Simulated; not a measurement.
# What PBE and r²SCAN cost for K3IrN6O12

The system is a periodic cell of composition K3IrN6O12. A run at the r²SCAN level (22 atoms, 6×6×6 k mesh) took 55 s, on 2 threads of an Arm Neoverse V1. Every run below took under ten minutes.

Cell: 22 atoms, space group Fm-3m, edges of 7.474 Å, angles of 60°, 13.42 Å³ per atom. Single points with forces, stress, populations and field gradients, computed with an electronic-structure code. Settings: a 6×6×6 k mesh. Hardware for each run: 2 threads of an Arm Neoverse V1.
- PBE+SOC (plane waves to 420 eV with fully relativistic PAW; noncollinear spin): 5.1 min; no gap, pressure −0.6 GPa, largest force 0.008 eV/Å
- r²SCAN (plane waves to 500 eV with PAW; no spin polarisation): 55 s; no gap, pressure −4.1 GPa, largest force 0.259 eV/Å

No cost ratio is given, since the runs differ in settings.

The r²SCAN run was launched with `dft run input.yaml --threads 2 --pin off --max-ram 5120MiB --backend cpu --events-out ev --progress --plain --runs-dir out`.

Times are wall-clock times, each measured once on a host shared with other jobs, which makes it rough. The program was a development build of December 2026, and later builds may differ in speed. With spin, its times can include a search for a lower state. Results belong to these settings; their convergence is not shown here.
